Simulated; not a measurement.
# How long does CCSDT(Q) take for CFGe?

CFGe has 3 atoms, and is taken here as neutral and with spin multiplicity 2. A run at the CCSDT(Q)/cc-pVTZ level (103 basis functions) finished in 4.4 min, on one NVIDIA H100 GPU and 2 threads of an AMD EPYC 7R13 (Zen 3). Every run below took under five minutes.

Neighbour distances: Ge–F 1.75 Å, Ge–C 1.97 Å. Single points, run with an electronic-structure code. Settings: cc-pVTZ (103 functions).

| Method | Energy (hartree) | Correlation energy (hartree) | Wall time | Hardware | Notes |
| --- | --- | --- | --- | --- | --- |
| PBE | −2214.40571 | – | 23 s | 1 × NVIDIA H100 + 2 threads, AMD EPYC 7R13 (Zen 3) | unrestricted |
| r²SCAN | −2214.79153 | – | 25 s | 1 × NVIDIA H100 + 2 threads, AMD EPYC 7R13 (Zen 3) | unrestricted |
| HF | −2212.62929 | – | 28 s | 1 thread, AMD EPYC 7R13 (Zen 3) | unrestricted |
| B3LYP | −2214.90987 | – | 29 s | 1 × NVIDIA H100 + 2 threads, AMD EPYC 7R13 (Zen 3) | unrestricted |
| PBE0 | −2214.45357 | – | 35 s | 1 × NVIDIA H100 + 2 threads, AMD EPYC 7R13 (Zen 3) | unrestricted |
| ωB97M-V | −2214.70519 | – | 51 s | 1 × NVIDIA H100 + 2 threads, AMD EPYC 7R13 (Zen 3) | unrestricted |
| B2PLYP | −2214.36359 | – | 40 s | 1 × NVIDIA H100 + 2 threads, AMD EPYC 7R13 (Zen 3) | 16 frozen orbitals; unrestricted |
| RPA@PBE | −2213.29817 | −0.73061 | 58 s | 1 × NVIDIA H100 + 2 threads, AMD EPYC 7R13 (Zen 3) | 16 frozen orbitals; unrestricted |
| CCSD(T) | −2213.08582 | −0.48446 | 50 s | 1 × NVIDIA H100 + 2 threads, AMD EPYC 7R13 (Zen 3) | 16 frozen orbitals; restricted open-shell |
| CCSDT(Q) | −2213.08904 | −0.48767 | 4.4 min | 1 × NVIDIA H100 + 2 threads, AMD EPYC 7R13 (Zen 3) | 16 frozen orbitals; restricted open-shell |

No ratio to PBE is drawn for the higher levels, because of different settings or searches for a lower state. ⟨S²⟩ of the unrestricted determinant reaches 1.81, against 0.75 for a pure spin state. CCSDT(Q) lies 3.22 millihartree below CCSD(T). The T1 diagnostic reaches 0.046, so coupled cluster is less dependable here than usual.

The CCSDT(Q) run was launched with `dft run in.yaml --threads 2 --pin off --events-out ev --progress --plain --max-ram 24576MiB --backend cuda --devices 0, --max-vram 18GiB`.

Times are wall-clock times, each measured once on a shared host, where other jobs can slow it. Other jobs may have used the GPU too. The program was a development build of December 2026, and later builds may differ in speed. Unless noted, its times include a search for a lower state from other starts. Results belong to these settings; their convergence is not shown here.
